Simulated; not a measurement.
# GaH3F at 2 levels of theory: results, times and hardware

GaH3F has 5 atoms, and is taken here as neutral and with spin multiplicity 2. A geometry optimisation at the PBE0/def2-SVP level (61 basis functions) took 35 s, on 1 thread of an Arm Neoverse V1. Every run below took under a minute.

Neighbour distances at the start: Ga–H 1.56 to 1.58 Å. No bond of normal length joins GaH3 and F, which come within 2.10 Å. Geometry optimisation, computed with an electronic-structure code. Settings: def2-SVP (61 functions); unrestricted. PBE0 took 35 s on 1 thread of an Arm Neoverse V1. Result: energy −2025.74497 hartree, dipole 2.48 D.

Neighbour distances at the start: Ga–H 1.58 Å. No bond of normal length joins GaH3 and F, which come within 2.09 Å. Geometry optimisation, computed with an electronic-structure code. Settings: def2-SVP (61 functions); unrestricted. PBE-D4 took 34 s on 1 thread of an Arm Neoverse V1. Result: energy −2025.70129 hartree, dipole 2.46 D.

The PBE0 run was launched with `dft run input.yaml --threads 1 --pin off --max-ram 2048MiB --backend cpu --events-out ev --progress --plain --runs-dir out`.

Each time is the wall time of a single run on a host shared with other jobs, which makes it rough. The program was a development build of December 2026, and later builds may differ in speed. Unless noted, its times include a search for a lower state from other starts. The results hold for the settings shown, and need not be converged.
